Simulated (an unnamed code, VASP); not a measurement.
# Timings for YAu2Si2: PBE and r²SCAN

The system is a crystal of composition YAu2Si2. A relaxation of cell and atoms at the r²SCAN level (5 atoms, 7×7×7 k mesh) finished in 45 min in VASP, with 1 MPI rank on an Intel Xeon.

Starting cell: 5 atoms, space group I4/mmm, edges of 4.270, 4.270 and 5.801 Å, angles of 68.4°, 68.4° and 90°, 18.06 Å³ per atom. Relaxation of cell and atoms, computed with VASP 6.6.1. Settings: plane waves to 600 eV with PAW (Au, Si, Y_sv); a 7×7×7 k mesh; no spin polarisation. r²SCAN took 45 min with 1 MPI rank on an Intel Xeon. Result: relaxed volume 18.38 Å³/atom, no gap.

The time of r²SCAN includes a first step with PBE, which took 57 s.

Starting cell: 5 atoms, space group I4/mmm, edges of 5.919 Å, angles of 138°, 138° and 60.9°, 18.35 Å³ per atom. Relaxation of cell and atoms, run with the unnamed code. Settings: plane waves to 420 eV with PAW; a 12×12×12 k mesh; no spin polarisation; PBE. Result: relaxed volume 18.70 Å³/atom, no gap.

Each step of the r²SCAN run was launched with `mpirun -np 1 vasp_std > vasp.out`.

Each time is the wall time of a single run on a shared host, where other jobs can slow it. The results hold for the settings shown, and need not be converged.
